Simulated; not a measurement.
# Timings for Sb3: PBE, CCSD(T) and more

Sb3 has 3 atoms, and is taken here as neutral and with spin multiplicity 2. A run at the CCSD(T)/def2-SVP level (78 basis functions) finished in 8.5 s, on 4 threads of an Arm Neoverse V1, building on an earlier run.

Neighbour distances: Sb–Sb 2.57 Å. Single points, run with an electronic-structure code. Settings: unrestricted; no search from other starts; core potential; started from an earlier run. Each run used 4 threads of an Arm Neoverse V1.
- PBE-D4 (def2-TZVP, 150 functions; also forces): 11 s; energy −720.77663 hartree
- r²SCAN-D4 (def2-TZVP, 150 functions): 29 s; energy −721.05824 hartree
- HF (def2-TZVP, 150 functions): 15 s; energy −717.80331 hartree
- PBE0-D4 (def2-TZVP, 150 functions): 18 s; energy −720.79388 hartree
- B2PLYP (def2-TZVP, 150 functions; 12 frozen orbitals): 27 s; energy −720.14805 hartree
- CCSD(T) (def2-SVP, 78 functions; 12 frozen orbitals): 8.5 s; energy −718.12146 hartree, correlation energy −0.34270 hartree

No ratio to PBE-D4/def2-TZVP is drawn for the higher levels, since the runs differ in settings. ⟨S²⟩ of the unrestricted determinant reaches 1.94, against 0.75 for a pure spin state. The T1 diagnostic reaches 0.053, so coupled cluster is less dependable here than usual.

The CCSD(T)/def2-SVP run was launched with `dft run in.yaml --threads 4 --pin off --events-out ev --progress --plain --max-ram 3916MiB`.

Times are wall-clock times, each measured once on a shared host, where other jobs can slow it. The program was a development build of December 2026, and later builds may differ in speed. Results belong to these settings; their convergence is not shown here.
